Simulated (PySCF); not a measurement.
# What CAM-B3LYP and PBE0 cost for C2H12Ge2OSi

C2H12Ge2OSi (SMILES CCO[SiH2][GeH2][GeH3]) has 18 atoms, and is taken here as neutral and with spin multiplicity 1. An NMR calculation at the PBE0/pcSseg-1 level (217 basis functions) finished in 62 s in PySCF, on 1 thread of an Arm Neoverse V1. Every run below took under five minutes.

Neighbour distances include: Ge–Ge 2.42 Å, Ge–Si 2.38 Å, Si–O 1.67 Å, C–O 1.41 Å. NMR calculations, computed with PySCF 2.14.0 (with in-house routines). Settings: pcSseg-1 (217 functions); density fitting. Hardware for each run: 1 thread of an Arm Neoverse V1.

| Method | Mean C shielding (ppm) | Mean H shielding (ppm) | HOMO–LUMO gap (eV) | Wall time | Notes |
| --- | --- | --- | --- | --- | --- |
| CAM-B3LYP | 139.5 | 28.07 | 9.59 | 81 s |  |
| PBE0 | 141.8 | 27.94 | 7.40 | 62 s | continuum solvent, dichloromethane; also field gradients |

No cost ratio is given, since the runs differ in settings.

Each time is the wall time of a single run on a host shared with other jobs, which makes it rough. Results belong to these settings; their convergence is not shown here.
